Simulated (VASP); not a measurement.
# Hf2S at 2 levels of theory: results, times and hardware

The system is a crystal of composition Hf2S. A relaxation of cell and atoms at the r²SCAN level (6 atoms, 4×4×4 k mesh) took 42 min in VASP, with 1 MPI rank on an AMD EPYC (Zen 5).

Starting cell: 6 atoms, space group P4/nmm, edges of 4.178, 4.178 and 6.374 Å, angles of 90°, 18.54 Å³ per atom. Relaxations of cell and atoms, run with VASP 6.6.1. Settings: plane waves to 600 eV with PAW (Hf_pv, S); a 4×4×4 k mesh; no spin polarisation.

| Method | Relaxed volume (Å³/atom) | Gap (eV) | Wall time | Hardware |
| --- | --- | --- | --- | --- |
| PBE | 17.93 | none | 11 min | 1 MPI rank, Intel Xeon 6975P-C (Granite Rapids) |
| r²SCAN | 17.52 | none | 42 min | 1 MPI rank, AMD EPYC (Zen 5) |

No ratio is drawn from the two times, since the runs differ in hardware. The cell relaxes to 17.52 Å³ per atom with r²SCAN, against 17.93 with PBE. The time of r²SCAN includes a first step with PBE, which took 51 s.

Each step of the r²SCAN run was launched with `mpirun -np 1 vasp_std > vasp.out`.

Times are wall-clock times, each measured once on a shared host, where other jobs can slow it. The results hold for the settings shown, and need not be converged.
